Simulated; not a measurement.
CH6BFSn: results and run times by method

CH6BFSn (SMILES FC[BH][SnH3]) has 10 atoms, and is taken here as neutral and with spin multiplicity 1. A run at the CCSD(T)/def2-TZVPP level (227 basis functions) took 2.4 min, on 4 threads of an Arm Neoverse V1. Every run below took under five minutes.

Neighbour distances include: B–Sn 2.25 Å, C–F 1.39 Å, B–C 1.54 Å, Sn–H 1.71 Å. Single points, run with an electronic-structure code. Settings: core potential. Each one ran with 4 threads of an Arm Neoverse V1.

Method     Basis                       Energy (hartree)  Correlation energy (hartree)  HOMO–LUMO gap (eV)  Dipole (D)  Wall time  Notes
PBE-D4     def2-TZVPP (227 functions)  −380.51482        –                             3.61                2.04        2.0 s      also forces
r²SCAN-D4  def2-TZVPP (227 functions)  −380.71038        –                             4.17                2.12        4.2 s      also forces
B3LYP-D4   def2-TZVPP (227 functions)  −380.81302        –                             5.32                2.21        3.6 s      also forces
PBE0-D4    def2-TZVPP (227 functions)  −380.54179        –                             5.70                –           2.4 s
ωB97X-V    def2-TZVPP (227 functions)  −380.64955        –                             10.16               –           6.5 s
B2PLYP     def2-TZVPP (227 functions)  −380.38200        –                             –                   –           4.5 s      7 frozen orbitals
MP2        def2-QZVPP (433 functions)  −379.96469        −1.10899                      –                   –           17 s       7 frozen orbitals
CCSD(T)    def2-TZVPP (227 functions)  −379.76407        −0.91740                      –                   –           2.4 min    7 frozen orbitals

With matching settings and hardware, r²SCAN-D4/def2-TZVPP took about 2.1 times as long as PBE-D4/def2-TZVPP, and B3LYP-D4/def2-TZVPP about 1.8 times. No ratio to PBE-D4/def2-TZVPP is drawn for the other higher levels, since the runs differ in settings.

The CCSD(T)/def2-TZVPP run was launched with:
    dft run in.yaml --threads 4 --pin off --events-out ev --progress --plain --max-ram 10444MiB

Each time is the wall time of a single run on a shared host, where other jobs can slow it. The times of the program are those of a development build of December 2026. Unless noted, its times include a search for a lower state from other starts. The results hold for the settings shown, and need not be converged.
